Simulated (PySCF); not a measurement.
# C7H5BrO: results and run times by method

C7H5BrO (SMILES O=Cc1cccc(Br)c1) has 14 atoms, and is taken here as neutral and with spin multiplicity 1. An NMR calculation at the PBE0/6-31G* level (154 basis functions) finished in 64 s in PySCF, on 1 thread of an Intel Xeon at 2.5 GHz. Every run below took under five minutes.

Neighbour distances: C–Br 1.90 Å, C–O 1.20 Å, C–C 1.38 to 1.47 Å, C–H 1.08 to 1.11 Å. NMR calculations, computed with PySCF 2.14.0 (with in-house routines). Settings: density fitting. Each run used 1 thread of an Intel Xeon at 2.5 GHz.

| Method | Basis | Mean C shielding (ppm) | Mean H shielding (ppm) | HOMO–LUMO gap (eV) | Wall time |
| --- | --- | --- | --- | --- | --- |
| CAM-B3LYP | def2-SVP (169 functions) | 53.0 | 23.67 | 7.68 | 90 s |
| PBE0 | 6-31G* (154 functions) | 59.8 | 24.18 | 5.46 | 64 s |

No cost ratio is given, since the runs differ in settings.

Times are wall-clock times, each measured once on a shared host, where other jobs can slow it. The results hold for the settings shown, and need not be converged.
